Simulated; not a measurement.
CH3GaS at 2 levels of theory: results, times and hardware

CH3GaS has 6 atoms, and is taken here with a charge of +1 and with spin multiplicity 2. A run at the r²SCAN-D4/def2-SVP level (79 basis functions) needed 4.2 s, on 1 thread of an Intel Xeon Platinum 8259CL (Cascade Lake). Every run below took under a minute.

Neighbour distances: C–S 1.74 Å, S–H 1.34 Å, C–H 1.09 Å. No bond of normal length joins CH3S and Ga, which come within 2.51 Å. Single points, run with an electronic-structure code. Settings: unrestricted. Hardware for each run: 1 thread of an Intel Xeon Platinum 8259CL (Cascade Lake).

Method     Basis                    Energy (hartree)  Wall time  Notes
r²SCAN-D4  def2-SVP (79 functions)  −2362.19973       4.2 s      no search from other starts
HF         STO-3G (35 functions)    −2333.04939       14 s

No cost ratio is given, since the runs differ in settings. ⟨S²⟩ of the unrestricted determinant reaches 1.78, against 0.75 for a pure spin state.

The r²SCAN-D4/def2-SVP run was launched with:
    dft run input.yaml --threads 1 --pin off --max-ram 2610MiB --events-out events.jsonl --progress --plain --runs-dir runs

Times are wall-clock times, each measured once on a host shared with other jobs, which makes it rough. The times of the program are those of a development build of December 2026. Unless noted, its times include a search for a lower state from other starts. The results hold for the settings shown, and need not be converged.
